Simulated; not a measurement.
What PBE and CCSD(T) cost for LiAlSiH4O

LiAlSiH4O has 8 atoms, and is taken here as neutral and with spin multiplicity 1. A run at the CCSD(T)/def2-TZVPP level (190 basis functions) took 36 s, on 2 threads of an Arm Neoverse V1. Every run below took under a minute.

Neighbour distances include: Si–O 1.61 Å, Al–O 1.85 Å, Li–Si 2.58 Å, Li–Al 2.55 Å. Single points, run with an electronic-structure code. Settings: def2-TZVPP (190 functions). Each run used 2 threads of an Arm Neoverse V1.

Method     Energy (hartree)  Correlation energy (hartree)  HOMO–LUMO gap (eV)  Wall time  Notes
PBE-D4     −616.80172        –                             –                   2.5 s
r²SCAN-D4  −617.09890        –                             –                   5.0 s
B3LYP-D4   −617.26906        –                             –                   2.7 s
PBE0-D4    −616.85721        –                             4.52                3.0 s
ωB97M-V    −617.12734        –                             –                   11 s
CCSD(T)    −616.17108        −0.54485                      –                   36 s       11 frozen orbitals

On like hardware and at like settings, r²SCAN-D4 took about 2.0 times as long as PBE-D4, ωB97M-V about 4.3 times and CCSD(T) about 15 times.

The CCSD(T) run was launched with:
    dft run in.yaml --threads 2 --pin off --events-out ev --progress --plain --max-ram 4352MiB

Each time is the wall time of a single run on a host shared with other jobs, which makes it rough. The times of the program are those of a development build of December 2026. Unless noted, its times include a search for a lower state from other starts. Results belong to these settings; their convergence is not shown here.
